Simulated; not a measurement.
# C2H6BClSi at 2 levels of theory: results, times and hardware

C2H6BClSi has 11 atoms, and is taken here as neutral and with spin multiplicity 3, which need not be its ground state. A run at the B2GP-PLYP/def2-TZVP level (203 basis functions) finished in 88 s, on 4 threads of an Arm Neoverse V1.

Neighbour distances include: C–Cl 1.74 Å, Si–C 1.87 to 2.02 Å, B–Si 2.26 Å, C–C 1.50 Å. Single point with forces, run with an electronic-structure code. Settings: def2-TZVP (203 functions); unrestricted. B2GP-PLYP (13 frozen orbitals) took 88 s on 4 threads of an Arm Neoverse V1. Result: energy −853.76187 hartree.

Another geometry was used too. Neighbour distances include: C–Cl 1.70 Å, Si–C 1.86 to 2.04 Å, B–Si 2.29 Å, C–C 1.52 Å. The geometry need not be a minimum. Single point with forces, computed with an electronic-structure code. Settings: cc-pVTZ-DK (242 functions); unrestricted. r²SCAN0 took 55 s on 4 threads of an Arm Neoverse V1. Result: energy −856.15691 hartree, dipole 2.31 D.

The B2GP-PLYP/def2-TZVP run was launched with `dft run in.yaml --threads 4 --pin off --events-out ev --progress --plain --max-ram 10444MiB`.

Each time is the wall time of a single run on a host shared with other jobs, which makes it rough. The times of the program are those of a development build of December 2026. Unless noted, its times include a search for a lower state from other starts. The results hold for the settings shown, and need not be converged.
